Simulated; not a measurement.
What PBE and CCSD(T) cost for CoF

CoF has 2 atoms, and is taken here as neutral and with spin multiplicity 1. A run at the CCSD(T)/def2-QZVPP level (157 basis functions) needed 2.0 min, on one NVIDIA H100 GPU and 2 threads of an AMD EPYC 7R13 (Zen 3). Every run below took under five minutes.

Neighbour distances: Co–F 1.75 Å. Single points, run with an electronic-structure code.

Method    Basis                       Energy (hartree)  Correlation energy (hartree)  Wall time  Hardware                                            Notes
BLYP      def2-QZVPP (157 functions)  −1482.75818       –                             22 s       1 × NVIDIA H100 + 2 threads, AMD EPYC 7R13 (Zen 3)  unrestricted
PBE       def2-QZVPP (157 functions)  −1482.34519       –                             21 s       1 × NVIDIA H100 + 2 threads, AMD EPYC 7R13 (Zen 3)  unrestricted
B97M-V    def2-QZVPP (157 functions)  −1482.31679       –                             26 s       1 × NVIDIA H100 + 2 threads, AMD EPYC 7R13 (Zen 3)  unrestricted
r²SCAN    def2-QZVPP (157 functions)  −1482.60507       –                             27 s       1 × NVIDIA H100 + 2 threads, AMD EPYC 7R13 (Zen 3)  unrestricted
HF        def2-QZVPP (157 functions)  −1480.88092       –                             1.7 min    1 thread, AMD EPYC 7R13 (Zen 3)                     unrestricted
B3LYP     def2-QZVPP (157 functions)  −1482.71014       –                             15 s       1 × NVIDIA H100 + 2 threads, AMD EPYC 7R13 (Zen 3)  unrestricted
PBE0      def2-QZVPP (157 functions)  −1482.33348       –                             14 s       1 × NVIDIA H100 + 2 threads, AMD EPYC 7R13 (Zen 3)  unrestricted
ωB97M-V   def2-QZVPP (157 functions)  −1482.55995       –                             27 s       1 × NVIDIA H100 + 2 threads, AMD EPYC 7R13 (Zen 3)  unrestricted
B2PLYP    def2-QZVPP (157 functions)  −1482.32604       –                             28 s       1 × NVIDIA H100 + 2 threads, AMD EPYC 7R13 (Zen 3)  10 frozen orbitals; unrestricted
RPA@PBE   def2-SVP (45 functions)     −1481.04169       −0.64405                      34 s       1 thread, Arm Neoverse V2                           10 frozen orbitals; unrestricted
CCSD(T)   def2-QZVPP (157 functions)  −1481.42745       −0.65075                      2.0 min    1 × NVIDIA H100 + 2 threads, AMD EPYC 7R13 (Zen 3)  10 frozen orbitals
CCSDT(Q)  def2-SVP (45 functions)     −1480.84608       −0.45999                      49 s       1 thread, Arm Neoverse V2                           10 frozen orbitals

No ratio to PBE/def2-QZVPP is drawn for the higher levels, because of different hardware or settings or searches for a lower state. ⟨S²⟩ of the unrestricted determinant reaches 1.99, against 0.00 for a pure spin state. A busy host probably lengthened several of these runs.

The CCSD(T)/def2-QZVPP run was launched with:
    dft run in.yaml --threads 2 --pin off --events-out ev --progress --plain --max-ram 24576MiB --backend cuda --devices 0, --max-vram 18GiB

Each time is the wall time of a single run on a host shared with other jobs, which makes it rough. Other jobs may have used the GPU too. The times of the program are those of a development build of December 2026. Unless noted, its times include a search for a lower state from other starts. The results hold for the settings shown, and need not be converged.
